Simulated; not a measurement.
# CuAl14: results and run times by method

The system is a supercell of composition CuAl14. A run at the r²SCAN level (15 atoms, 3×3×3 k mesh) needed 10 s, on 8 threads of an Intel Xeon Platinum 8259CL (Cascade Lake). Every run below took under a minute.

Cell: 15 atoms, edges of 6.996 Å, angles of 109.5°, 17.57 Å³ per atom. Single points with forces, run with an electronic-structure code. Settings: no spin polarisation. Each one ran with 8 threads of an Intel Xeon Platinum 8259CL (Cascade Lake).
- PBE (plane waves to 420 eV with PAW (an earlier set); 6×6×6 mesh): 28 s; no gap, largest force 0.213 eV/Å
- r²SCAN (plane waves to 500 eV with PAW (an earlier set); 3×3×3 mesh): 10 s; no gap, largest force 0.071 eV/Å

No ratio is drawn from the two times, since the runs differ in settings.

The r²SCAN run was launched with `dft run input.yaml --threads 8 --pin off --max-ram 19783MiB --backend cpu --events-out ev --progress --plain --runs-dir out`.

Times are wall-clock times, each measured once on a host shared with other jobs, which makes it rough. The times of the program are those of a development build of December 2026. The results hold for the settings shown, and need not be converged.
